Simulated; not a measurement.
# The cost of calculations on C2H6NaO2

C2H6NaO2 has 11 atoms, and is taken here with a charge of +1 and with spin multiplicity 1. A run at the CCSD(T)/def2-SVP level (101 basis functions) needed 8.7 s, on 2 threads of an Arm Neoverse V2.

Neighbour distances include: Na–O 2.17 to 2.22 Å, C–O 1.23 Å, C–C 1.48 Å, O–H 0.98 Å. Single points, run with an electronic-structure code. Each run used 2 threads of an Arm Neoverse V2.
- PBE0 (def2-TZVPD, 243 functions; also forces): 6.3 s; energy −392.15579 hartree, HOMO–LUMO gap 6.90 eV
- MP2 (def2-TZVPP, 240 functions; 5 frozen orbitals): 3.6 s; energy −391.77811 hartree, correlation energy −0.98526 hartree
- CCSD(T) (def2-SVP, 101 functions; 5 frozen orbitals): 8.7 s; energy −391.18163 hartree, correlation energy −0.71483 hartree

No ratio to PBE0/def2-TZVPD is drawn for MP2/def2-TZVPP or CCSD(T)/def2-SVP, since the runs differ in settings.

Another geometry was used too. Neighbour distances include: Na–O 1.98 to 2.07 Å, C–O 1.22 Å, C–C 1.47 Å, O–H 0.97 Å. Single point, run with an electronic-structure code. Settings: def2-SVP (101 functions); no search from other starts. r²SCAN-D4 took 1.6 s on 2 threads of an Arm Neoverse V2. Result: energy −392.03109 hartree.

The CCSD(T)/def2-SVP run was launched with `dft run input.yaml --threads 2 --pin off --max-ram 4350MiB --events-out events.jsonl --progress --plain --runs-dir runs`.

Times are wall-clock times, each measured once on a shared host, where other jobs can slow it. The times of the program are those of a development build of December 2026. Unless noted, its times include a search for a lower state from other starts. Results belong to these settings; their convergence is not shown here.
